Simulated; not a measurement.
# Zn2TeO at 3 levels of theory: results, times and hardware

The system is a crystal of composition Zn2TeO. A run at the r²SCAN level (4 atoms, 8×8×6 k mesh) took 11 s, on 2 threads of an Arm Neoverse V2. Every run below took under five minutes.

Cell: 4 atoms, space group P4/mmm, edges of 3.707, 3.707 and 5.044 Å, angles of 90°, 17.32 Å³ per atom. Single points, run with an electronic-structure code. Settings: no spin polarisation.

| Method | Basis | k mesh | Gap (eV) | Pressure (GPa) | Wall time | Hardware | Notes |
| --- | --- | --- | --- | --- | --- | --- | --- |
| LDA | PAW, 420 eV | 6×6×6 | none | – | 2.3 min | 4 threads, Arm Neoverse V2 | also optical spectra |
| PBE | PAW, 420 eV | 8×8×6 | none | 2.9 | 5.9 s | 2 threads, Arm Neoverse V2 | also forces, stress and bands on a path |
| r²SCAN | PAW, 500 eV | 8×8×6 | none | −0.1 | 11 s | 2 threads, Arm Neoverse V2 | also forces, stress and bands on a path |

No ratio to PBE is drawn for r²SCAN, since the runs differ in settings.

Starting cell: 4 atoms, space group P4/mmm, edges of 3.743, 3.743 and 5.122 Å, angles of 90°, 17.94 Å³ per atom. Relaxation of cell and atoms, run with an electronic-structure code. Further output: fields on a grid. Settings: plane waves to 500 eV with PAW; a 6×6×4 k mesh; no spin polarisation. r²SCAN took 27 s on 2 threads of an Arm Neoverse V2. Result: relaxed volume 17.32 Å³/atom, no gap.

The r²SCAN (single point) run was launched with `dft run input.yaml --threads 2 --pin off --max-ram 2211MiB --backend cpu --events-out ev --progress --plain --runs-dir out`.

Each time is the wall time of a single run on a host shared with other jobs, which makes it rough. The times of the program are those of a development build of December 2026. The results hold for the settings shown, and need not be converged.
